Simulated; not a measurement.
# What PBE and CCSD(T) cost for CKS2

CKS2 has 4 atoms, and is taken here with a charge of +1 and with spin multiplicity 1. A run at the CCSD(T)/def2-TZVPPD level (175 basis functions) took 36 s, on 2 threads of an Arm Neoverse V1. Every run below took under a minute.

Neighbour distances: K–S 3.70 to 3.72 Å, K–C 3.37 Å, C–S 1.55 Å. Single points, computed with an electronic-structure code. Settings: def2-TZVPPD (175 functions). Each run used 2 threads of an Arm Neoverse V1.
- PBE-D4: 2.7 s; energy −1433.69733 hartree
- r²SCAN-D4: 6.5 s; energy −1434.18719 hartree
- B3LYP-D4: 4.1 s; energy −1434.34364 hartree
- PBE0-D4: 3.8 s; energy −1433.79859 hartree, HOMO–LUMO gap 5.64 eV
- ωB97M-V: 13 s; energy −1434.21272 hartree
- CCSD(T) (16 frozen orbitals): 36 s; energy −1432.68393 hartree, correlation energy −0.71114 hartree

On like hardware and at like settings, r²SCAN-D4 took about 2.5 times as long as PBE-D4, ωB97M-V about 4.7 times and CCSD(T) about 14 times.

The CCSD(T) run was launched with `dft run in.yaml --threads 2 --pin off --events-out ev --progress --plain --max-ram 5222MiB`.

Times are wall-clock times, each measured once on a shared host, where other jobs can slow it. The times of the program are those of a development build of December 2026. Unless noted, its times include a search for a lower state from other starts. The results hold for the settings shown, and need not be converged.
